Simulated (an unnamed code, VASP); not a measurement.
# What HSE06 cost for Ge6Br2

The system is a slab of composition Ge6Br2. A run at the HSE06 level (8 atoms, 4×4×1 k mesh) took 89 s in the unnamed code, on 7 threads of an Arm Neoverse V2.

Cell: 8 atoms, edges of 4.013, 4.013 and 22.873 Å, angles of 90°, 90° and 120°. Single point with forces, populations and analysis of states, run with the unnamed code. Settings: plane waves to 420 eV with PAW; a 4×4×1 k mesh; no spin polarisation. HSE06 took 89 s on 7 threads of an Arm Neoverse V2. Result: gap 1.01 eV, largest force 0.063 eV/Å.

The cell is the same as above. Single point with forces and stress, run with VASP 6.6.1. Settings: plane waves to 410 eV with PAW (Br, Ge_d); a 6×6×1 k mesh; no spin polarisation; PBEsol with 1 MPI rank on an Intel Xeon. Result: gap 0.22 eV, largest force 0.032 eV/Å.

Times are wall-clock times, each measured once on a host shared with other jobs, which makes it rough. The times of the unnamed code are those of a development build of December 2026. Gaps lie between the cell's highest filled and lowest empty level on the k mesh. Results belong to these settings; their convergence is not shown here.
